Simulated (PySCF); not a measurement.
# How long does PBE0 take for C4H8N2OSSi?

C4H8N2OSSi (SMILES CS(=O)c1cncn1[SiH3]) has 17 atoms, and is taken here as neutral and with spin multiplicity 1. An NMR calculation at the PBE0/pcSseg-1 level (207 basis functions) finished in 54 s in PySCF, on 1 thread of an Intel Xeon Platinum 8259CL (Cascade Lake). Every run below took under five minutes.

Neighbour distances include: S–O 1.53 Å, C–S 1.76 to 1.81 Å, Si–N 1.83 Å, C–N 1.31 to 1.37 Å. NMR calculations, computed with PySCF 2.14.0 (with in-house routines). Settings: pcSseg-1 (207 functions); density fitting. Hardware for each run: 1 thread of an Intel Xeon Platinum 8259CL (Cascade Lake).
- KT3: 78 s; mean C shielding 76.1 ppm, mean H shielding 26.66 ppm, HOMO–LUMO gap 4.44 eV
- PBE0 (also field gradients): 54 s; mean C shielding 68.8 ppm, mean H shielding 26.49 ppm, HOMO–LUMO gap 6.45 eV

No cost ratio is given, since the runs differ in settings.

Times are wall-clock times, each measured once on a shared host, where other jobs can slow it. The results hold for the settings shown, and need not be converged.
